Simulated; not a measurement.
# Timings for C5H7FO2Si: r²SCAN, CCSD(T) and more

C5H7FO2Si (SMILES C=C1C(OC)=CO[SiH]1F) has 16 atoms, and is taken here as neutral and with spin multiplicity 1. A run at the CCSD(T)/def2-SVP level (165 basis functions) finished in 81 s, on 4 threads of an Arm Neoverse V1. Every run below took under five minutes.

Neighbour distances include: Si–F 1.62 Å, Si–O 1.69 Å, Si–C 1.87 Å, C–O 1.35 to 1.41 Å. Single points, computed with an electronic-structure code. Each one ran with 4 threads of an Arm Neoverse V1.

| Method | Basis | Energy (hartree) | Correlation energy (hartree) | Wall time | Notes |
| --- | --- | --- | --- | --- | --- |
| MP2 | def2-TZVPP (388 functions) | −733.38870 | −1.62764 | 20 s | 13 frozen orbitals |
| CCSD(T) | def2-SVP (165 functions) | −732.52040 | −1.39761 | 81 s | 13 frozen orbitals |

No ratio is drawn from the two times, since the runs differ in settings.

Another geometry was used too. Neighbour distances include: Si–F 1.61 Å, Si–O 1.64 Å, Si–C 1.88 Å, C–O 1.36 to 1.41 Å. Single point, computed with an electronic-structure code. Settings: def2-SVP (165 functions); no search from other starts. r²SCAN-D4 took 2.5 s on 4 threads of an Arm Neoverse V1. Result: energy −733.88695 hartree.

The CCSD(T)/def2-SVP run was launched with `dft run input.yaml --threads 4 --pin off --max-ram 7830MiB --events-out events.jsonl --progress --plain --runs-dir runs`.

Times are wall-clock times, each measured once on a shared host, where other jobs can slow it. The program was a development build of December 2026, and later builds may differ in speed. Unless noted, its times include a search for a lower state from other starts. The results hold for the settings shown, and need not be converged.
